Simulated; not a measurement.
# How long does CCSD(T) take for C5H7ClSi?

C5H7ClSi (SMILES [SiH3]C1=C(Cl)C=CC1) has 14 atoms, and is taken here as neutral and with spin multiplicity 1. A run at the CCSD(T)/def2-SVP level (141 basis functions) needed 96 s, on 2 threads of an AMD EPYC (Zen 3). Every run below took under five minutes.

Neighbour distances include: C–Cl 1.74 Å, Si–C 1.87 Å, C–C 1.35 to 1.52 Å, Si–H 1.49 Å. Single points, run with an electronic-structure code. Each one ran with 2 threads of an AMD EPYC (Zen 3).

| Method | Basis | Energy (hartree) | Correlation energy (hartree) | Wall time | Notes |
| --- | --- | --- | --- | --- | --- |
| MP2 | def2-TZVPP (337 functions) | −943.01435 | −1.11377 | 55 s | 15 frozen orbitals |
| CCSD(T) | def2-SVP (141 functions) | −942.42638 | −0.99692 | 96 s | 15 frozen orbitals |

No ratio is drawn from the two times, since the runs differ in settings.

Another geometry was used too. Neighbour distances include: C–Cl 1.71 Å, Si–C 1.87 Å, C–C 1.34 to 1.50 Å, Si–H 1.46 to 1.47 Å. Single point, computed with an electronic-structure code. Settings: def2-SVP (141 functions); no search from other starts. r²SCAN-D4 took 11 s on 2 threads of an AMD EPYC (Zen 3). Result: energy −943.85077 hartree, HOMO–LUMO gap 3.91 eV.

The CCSD(T)/def2-SVP run was launched with `dft run input.yaml --threads 2 --pin off --max-ram 5220MiB --events-out events.jsonl --progress --plain --runs-dir runs`.

Each time is the wall time of a single run on a shared host, where other jobs can slow it. The times of the program are those of a development build of December 2026. Unless noted, its times include a search for a lower state from other starts. Results belong to these settings; their convergence is not shown here.
